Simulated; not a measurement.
# Timings for C2H11GaGeSi: r²SCAN, CCSD(T) and more

C2H11GaGeSi (SMILES [CH3][GaH][CH]([SiH3])[GeH3]) has 16 atoms, and is taken here as neutral and with spin multiplicity 1. A run at the CCSD(T)/def2-SVP level (165 basis functions) needed 60 s, on 2 threads of an Intel Xeon Platinum 8488C (Sapphire Rapids). Every run below took under five minutes.

Neighbour distances include: Ge–C 1.96 Å, Ga–C 1.96 to 1.98 Å, Si–C 1.88 Å, Ge–H 1.54 Å. Single points, run with an electronic-structure code. Each one ran with 2 threads of an Intel Xeon Platinum 8488C (Sapphire Rapids).

| Method | Basis | Energy (hartree) | Correlation energy (hartree) | Wall time | Notes |
| --- | --- | --- | --- | --- | --- |
| MP2 | def2-TZVPP (354 functions) | −4370.70689 | −0.98766 | 17 s | 25 frozen orbitals |
| CCSD(T) | def2-SVP (165 functions) | −4369.94845 | −0.93161 | 60 s | 25 frozen orbitals |

No cost ratio is given, since the runs differ in settings.

Another geometry was used too. Neighbour distances include: Ge–C 1.96 Å, Ga–C 2.03 to 2.04 Å, Si–C 1.90 Å, Ge–H 1.50 to 1.51 Å. Single point, run with an electronic-structure code. Settings: def2-SVP (165 functions); no search from other starts. r²SCAN-D4 took 5.7 s on 2 threads of an Intel Xeon Platinum 8488C (Sapphire Rapids). Result: energy −4373.41067 hartree, HOMO–LUMO gap 4.76 eV.

The CCSD(T)/def2-SVP run was launched with `dft run input.yaml --threads 2 --pin off --max-ram 5220MiB --events-out events.jsonl --progress --plain --runs-dir runs`.

Times are wall-clock times, each measured once on a host shared with other jobs, which makes it rough. The program was a development build of December 2026, and later builds may differ in speed. Unless noted, its times include a search for a lower state from other starts. Results belong to these settings; their convergence is not shown here.
